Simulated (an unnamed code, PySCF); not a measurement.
# What CCSD(T) cost for SiNH5S

SiNH5S (SMILES N[SiH2]S) has 8 atoms, and is taken here as neutral and with spin multiplicity 1. A run at the CCSD(T)/def2-TZVPP level (185 basis functions) finished in 33 s in the unnamed code, on 2 threads of an Arm Neoverse V1.

Neighbour distances include: Si–S 2.15 Å, Si–N 1.71 Å, S–H 1.34 Å, Si–H 1.48 Å. Single points, run with the unnamed code. Hardware for each run: 2 threads of an Arm Neoverse V1.

| Method | Basis | Energy (hartree) | Correlation energy (hartree) | HOMO–LUMO gap (eV) | Dipole (D) | Wall time | Notes |
| --- | --- | --- | --- | --- | --- | --- | --- |
| LDA | def2-TZVPP (185 functions) | −742.52962 | – | 5.28 | – | 1.2 s |  |
| revPBE-D4 | def2-TZVPP (185 functions) | −745.41095 | – | 5.38 | – | 1.9 s |  |
| B97M-V | def2-TZVPP (185 functions) | −745.36278 | – | 5.91 | – | 9.0 s |  |
| r²SCAN-D4 | def2-TZVPP (185 functions) | −745.46321 | – | 6.04 | 1.16 | 4.9 s | also forces |
| HSE06-D4 | def2-TZVPP (185 functions) | −745.20714 | – | 6.70 | – | 3.2 s |  |
| LC-ωPBE | def2-TZVPP (185 functions) | −745.31352 | – | 12.38 | – | 2.4 s |  |
| PBE0-D4 | def2-TZVPP (185 functions) | −745.22468 | – | 7.47 | – | 2.8 s |  |
| B2PLYP | def2-TZVPP (185 functions) | −745.25390 | – | – | – | 4.5 s | 11 frozen orbitals |
| MP2 | def2-QZVPP (347 functions) | −744.52130 | −0.56311 | – | – | 14 s | 11 frozen orbitals |
| RPA@PBE | def2-TZVPP (185 functions) | −744.79489 | −0.90021 | – | – | 3.9 s | 11 frozen orbitals |
| CCSD(T) | def2-TZVPP (185 functions) | −744.52042 | −0.58589 | – | – | 33 s | 11 frozen orbitals |

At the same numerical settings on the same kind of machine, B2PLYP/def2-TZVPP took about 3.7 times as long as LDA/def2-TZVPP, RPA@PBE/def2-TZVPP about 3.3 times and CCSD(T)/def2-TZVPP about 28 times. No ratio to LDA/def2-TZVPP is drawn for r²SCAN-D4/def2-TZVPP or MP2/def2-QZVPP, since the runs differ in settings.

Another geometry was used too. Neighbour distances include: Si–S 2.15 Å, Si–N 1.72 Å, S–H 1.35 Å, Si–H 1.49 to 1.50 Å. NMR calculations, computed with PySCF 2.14.0 (with in-house routines). Settings: pcSseg-2 (192 functions); density fitting. Each one ran with 1 thread of an Arm Neoverse V1.

| Method | Mean H shielding (ppm) | HOMO–LUMO gap (eV) |
| --- | --- | --- |
| PBE | 28.57 | 5.53 |
| B3LYP | 28.90 | 7.03 |

The CCSD(T)/def2-TZVPP run was launched with `dft run in.yaml --threads 2 --pin off --events-out ev --progress --plain --max-ram 4352MiB`.

Each time is the wall time of a single run on a shared host, where other jobs can slow it. The unnamed code was a development build of December 2026, and later builds may differ in speed. Unless noted, its times include a search for a lower state from other starts. The results hold for the settings shown, and need not be converged.
